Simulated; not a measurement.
What PBE and r²SCAN cost for YFe4Cu3O12

The system is a crystal of composition YFe4Cu3O12. A run at the r²SCAN level (20 atoms, 7×7×7 k mesh) took 2.2 min, on 4 threads of an Arm Neoverse V1. Every run below took under ten minutes.

Cell: 20 atoms, space group Im-3, edges of 6.329 Å, angles of 109.5°, 9.76 Å³ per atom. Single points with forces, stress, populations and field gradients, computed with an electronic-structure code. Settings: a 7×7×7 k mesh; spin-polarised. Hardware for each run: 4 threads of an Arm Neoverse V1.

Method  Basis        Gap (eV)  Pressure (GPa)  Largest force (eV/Å)  Net moment (μB)  Wall time  Notes
PBE     PAW, 420 eV  none      −6.5            0.257                 0.00             5.1 min
r²SCAN  PAW, 500 eV  none      −2.3            –                     13.96            2.2 min    also fields on a grid

No cost ratio is given, since the runs differ in settings.

The r²SCAN run was launched with:
    dft run input.yaml --threads 4 --pin off --max-ram 8192MiB --backend cpu --events-out ev --progress --plain --runs-dir out

Each time is the wall time of a single run on a host shared with other jobs, which makes it rough. The times of the program are those of a development build of December 2026. With spin, its times can include a search for a lower state. Results belong to these settings; their convergence is not shown here.
